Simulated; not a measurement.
# The cost of calculations on CH5FGeOSi

CH5FGeOSi (SMILES F[CH2][GeH]1[O][SiH2]1) has 10 atoms, and is taken here as neutral and with spin multiplicity 1. A run at the CCSD(T)/def2-TZVPP level (253 basis functions) took 2.8 min, on 4 threads of an Intel Xeon Platinum 8259CL (Cascade Lake).

Neighbour distances include: Ge–Si 2.26 Å, Ge–O 1.89 Å, Ge–C 1.97 Å, Si–O 1.65 Å. Single points, computed with an electronic-structure code. Each run used 4 threads of an Intel Xeon Platinum 8259CL (Cascade Lake).

| Method | Basis | Energy (hartree) | Correlation energy (hartree) | HOMO–LUMO gap (eV) | Dipole (D) | Wall time | Notes |
| --- | --- | --- | --- | --- | --- | --- | --- |
| PBE-D4 | def2-TZVPP (253 functions) | −2582.09517 | – | 4.04 | 2.43 | 2.8 s | also forces |
| r²SCAN-D4 | def2-TZVPP (253 functions) | −2582.64601 | – | 4.48 | 2.55 | 4.8 s | also forces |
| B3LYP-D4 | def2-TZVPP (253 functions) | −2582.86107 | – | 5.52 | 2.79 | 5.5 s | also forces |
| PBE0-D4 | def2-TZVPP (253 functions) | −2582.17643 | – | 5.94 | – | 3.7 s |  |
| ωB97X-V | def2-TZVPP (253 functions) | −2582.47093 | – | 10.16 | – | 8.5 s |  |
| B2PLYP | def2-TZVPP (253 functions) | −2582.15209 | – | – | – | 7.0 s | 17 frozen orbitals |
| MP2 | def2-QZVPP (480 functions) | −2580.89206 | −1.35605 | – | – | 28 s | 17 frozen orbitals |
| CCSD(T) | def2-TZVPP (253 functions) | −2580.57037 | −1.09532 | – | – | 2.8 min | 17 frozen orbitals |

With matching settings and hardware, r²SCAN-D4/def2-TZVPP took about 1.7 times as long as PBE-D4/def2-TZVPP, and B3LYP-D4/def2-TZVPP about 2.0 times. No ratio to PBE-D4/def2-TZVPP is drawn for the other higher levels, since the runs differ in settings.

The CCSD(T)/def2-TZVPP run was launched with `dft run in.yaml --threads 4 --pin off --events-out ev --progress --plain --max-ram 10444MiB`.

Times are wall-clock times, each measured once on a host shared with other jobs, which makes it rough. The times of the program are those of a development build of December 2026. Unless noted, its times include a search for a lower state from other starts. Results belong to these settings; their convergence is not shown here.
